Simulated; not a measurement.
# C5H8F2 at 2 levels of theory: results, times and hardware

C5H8F2 (SMILES CC(F)=C(C)CF) has 15 atoms, and is taken here as neutral and with spin multiplicity 1. A run at the r²SCAN-D4/def2-SVP level (138 basis functions) finished in 1.7 s, on 4 threads of an Arm Neoverse V1. Every run below took under ten seconds.

Neighbour distances: C–F 1.36 to 1.38 Å, C–C 1.33 to 1.51 Å, C–H 1.08 to 1.10 Å. Single points, computed with an electronic-structure code. Hardware for each run: 4 threads of an Arm Neoverse V1.

| Method | Basis | Energy (hartree) | Wall time | Notes |
| --- | --- | --- | --- | --- |
| r²SCAN-D4 | def2-SVP (138 functions) | −394.50628 | 1.7 s | no search from other starts |
| HF | STO-3G (43 functions) | −387.73120 | 0.16 s |  |

No ratio is drawn from the two times, since the runs differ in settings.

The r²SCAN-D4/def2-SVP run was launched with `dft run input.yaml --threads 4 --pin off --max-ram 7830MiB --events-out events.jsonl --progress --plain --runs-dir runs`.

Times are wall-clock times, each measured once on a shared host, where other jobs can slow it. The times of the program are those of a development build of December 2026. Unless noted, its times include a search for a lower state from other starts. Results belong to these settings; their convergence is not shown here.
